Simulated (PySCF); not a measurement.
# The cost of calculations on WHSCl5

WHSCl5 has 8 atoms, and is taken here as neutral and with spin multiplicity 1. A run at the CCSD(T)/def2-SVP level (145 basis functions) needed 7.1 min in PySCF, on 2 threads of an Intel Xeon 6975P-C (Granite Rapids). Every run below took under ten minutes.

Neighbour distances: W–Cl 2.28 to 2.31 Å, W–S 2.37 Å, S–H 1.34 Å. Single points, run with PySCF 2.14.0. Settings: density fitting; core potential. Each run used 2 threads of an Intel Xeon 6975P-C (Granite Rapids).

| Method | Basis | Energy (hartree) | Correlation energy (hartree) | HOMO–LUMO gap (eV) | Dipole (D) | Wall time | Notes |
| --- | --- | --- | --- | --- | --- | --- | --- |
| PBE-D4 | def2-TZVPP (322 functions) | −2766.18465 | – | 1.58 | 1.32 | 45 s |  |
| SVWN5 | def2-TZVPP (322 functions) | −2758.38944 | – | 1.53 | 1.36 | 30 s |  |
| r²SCAN-D4 | def2-TZVPP (322 functions) | −2767.09494 | – | 1.81 | 1.42 | 52 s |  |
| B3LYP-D4 | def2-TZVPP (322 functions) | −2767.34082 | – | 2.91 | 1.48 | 26 s |  |
| PBE0-D4 | def2-TZVPP (322 functions) | −2766.31680 | – | 3.29 | 1.51 | 26 s |  |
| ωB97M-V | def2-TZVPP (322 functions) | −2766.96535 | – | 7.22 | 1.56 | 2.2 min |  |
| B2PLYP | def2-TZVPP (322 functions) | −2766.31888 | – | – | – | 38 s | 30 frozen orbitals |
| MP2 | def2-TZVPP (322 functions) | −2763.91697 | −1.68961 | – | – | 16 s | 30 frozen orbitals |
| CCSD(T) | def2-SVP (145 functions) | −2762.53418 | −1.27411 | – | – | 7.1 min | 31 frozen orbitals |

At the same numerical settings on the same kind of machine, ωB97M-V/def2-TZVPP took about 2.9 times as long as PBE-D4/def2-TZVPP, B2PLYP/def2-TZVPP about 0.84 times and MP2/def2-TZVPP about 0.35 times. A ratio under one can come from fewer iterations or a quieter host. No ratio to PBE-D4/def2-TZVPP is drawn for the other higher levels, because of different settings or possibly different loads on the hosts.

The CCSD(T)/def2-SVP run was launched with `python input.py`.

Times are wall-clock times, each measured once on a shared host, where other jobs can slow it. Results belong to these settings; their convergence is not shown here.
